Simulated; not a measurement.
# What PBE and CCSD(T) cost for C2H3Al

C2H3Al (SMILES [CH-]=[C][AlH2]) has 6 atoms, and is taken here with a charge of −1 and with spin multiplicity 2. A run at the CCSD(T)/def2-SVPD level (88 basis functions) needed 10 s, on 2 threads of an AMD EPYC 7R43 (Zen 3). Every run below took under a minute.

Neighbour distances: Al–C 1.98 Å, C–C 1.23 Å, Al–H 1.63 Å, C–H 1.07 Å. Single points, run with an electronic-structure code. Settings: unrestricted. Each run used 2 threads of an AMD EPYC 7R43 (Zen 3).

| Method | Basis | Energy (hartree) | Correlation energy (hartree) | Wall time | Notes |
| --- | --- | --- | --- | --- | --- |
| PBE0 | def2-TZVPD (144 functions) | −320.20369 | – | 5.1 s | also forces |
| MP2 | def2-TZVPPD (173 functions) | −319.76403 | −0.39074 | 8.7 s | 7 frozen orbitals |
| CCSD(T) | def2-SVPD (88 functions) | −319.58573 | −0.38348 | 10 s | 7 frozen orbitals |

No ratio to PBE0/def2-TZVPD is drawn for MP2/def2-TZVPPD or CCSD(T)/def2-SVPD, since the runs differ in settings. The highest filled level lies above zero in at least one run, where the extra charge is then held only by the finite basis.

Another geometry was used too. Neighbour distances: Al–C 2.00 Å, C–C 1.23 Å, Al–H 1.64 Å, C–H 1.08 Å. Single points, run with an electronic-structure code. Settings: def2-TZVPP (146 functions); unrestricted. Each one ran with 1 thread of an Arm Neoverse V1.

| Method | Energy (hartree) | Wall time |
| --- | --- | --- |
| PBE | −320.17427 | 3.9 s |
| HF | −319.37190 | 6.0 s |

No ratio is drawn from the two times, because of searches for a lower state.

The CCSD(T)/def2-SVPD run was launched with `dft run input.yaml --threads 2 --pin off --max-ram 4350MiB --events-out events.jsonl --progress --plain --runs-dir runs`.

Times are wall-clock times, each measured once on a shared host, where other jobs can slow it. The program was a development build of December 2026, and later builds may differ in speed. Unless noted, its times include a search for a lower state from other starts. The results hold for the settings shown, and need not be converged.
